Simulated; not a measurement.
# TiHCl3: results and run times by method

TiHCl3 has 5 atoms, and is taken here as neutral and with spin multiplicity 3, which need not be its ground state. A run at the PBE0-D4/def2-TZVP level (162 basis functions) took 11 s, on 4 threads of an Arm Neoverse V2.

Neighbour distances: Ti–Cl 2.15 Å, Ti–H 1.65 Å. Single points, computed with an electronic-structure code. Settings: def2-TZVP (162 functions); unrestricted; no search from other starts. Each run used 4 threads of an Arm Neoverse V2.
- PBE-D4 (started from an earlier run): 7.0 s; energy −2229.99690 hartree
- r²SCAN-D4 (started from an earlier run): 18 s; energy −2230.66256 hartree
- PBE0-D4: 11 s; energy −2230.12213 hartree

No ratio to PBE-D4 is drawn for r²SCAN-D4 or PBE0-D4, because of different settings or a start from an earlier run.

The PBE0-D4 run was launched with `dft run in.yaml --threads 4 --pin off --events-out ev --progress --plain --max-ram 3916MiB`.

Each time is the wall time of a single run on a host shared with other jobs, which makes it rough. The program was a development build of December 2026, and later builds may differ in speed. Results belong to these settings; their convergence is not shown here.
